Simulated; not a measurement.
How long does r²SCAN take for CHClMgTe?

CHClMgTe has 5 atoms, and is taken here as neutral and with spin multiplicity 1. A run at the r²SCAN-D4/def2-SVP level (81 basis functions) needed 2.5 s, on 2 threads of an Intel Xeon at 2.7 GHz. Every run below took under ten seconds.

Neighbour distances include: Mg–Te 2.56 Å, C–Te 2.17 Å, Mg–Cl 2.50 Å, C–Cl 1.83 Å. Single points, run with an electronic-structure code. Hardware for each run: 2 threads of an Intel Xeon at 2.7 GHz.

Method     Basis                    Energy (hartree)  Wall time  Notes
r²SCAN-D4  def2-SVP (81 functions)  −966.71160        2.5 s      no search from other starts; core potential
HF         STO-3G (51 functions)    −7236.72244       0.69 s

No cost ratio is given, since the runs differ in settings.

The r²SCAN-D4/def2-SVP run was launched with:
    dft run input.yaml --threads 2 --pin off --max-ram 4350MiB --events-out events.jsonl --progress --plain --runs-dir runs

Times are wall-clock times, each measured once on a shared host, where other jobs can slow it. The times of the program are those of a development build of December 2026. Unless noted, its times include a search for a lower state from other starts. Results belong to these settings; their convergence is not shown here.
